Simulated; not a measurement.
# The cost of calculations on VCr3

The system is a crystal of composition VCr3. A relaxation of cell and atoms at the r²SCAN level (4 atoms, 14×14×14 k mesh) took 83 s, on 1 thread of an Arm Neoverse V2.

Starting cell: 4 atoms, space group Fm-3m, edges of 4.048 Å, angles of 60°, 11.73 Å³ per atom. Relaxations of cell and atoms, computed with an electronic-structure code. Settings: no spin polarisation.

| Method | Basis | k mesh | Relaxed volume (Å³/atom) | Gap (eV) | Wall time | Hardware |
| --- | --- | --- | --- | --- | --- | --- |
| PBE | PAW, 420 eV | 6×6×6 | 11.92 | none | 12 s | 1 thread, Arm Neoverse N1 |
| r²SCAN | PAW, 500 eV | 14×14×14 | 11.70 | none | 83 s | 1 thread, Arm Neoverse V2 |

No cost ratio is given, since the runs differ in hardware and settings.

The r²SCAN run was launched with `dft run input.yaml --threads 1 --pin off --max-ram 2560MiB --backend cpu --events-out ev --progress --plain --runs-dir out`.

Each time is the wall time of a single run on a host shared with other jobs, which makes it rough. The times of the program are those of a development build of December 2026. The results hold for the settings shown, and need not be converged.
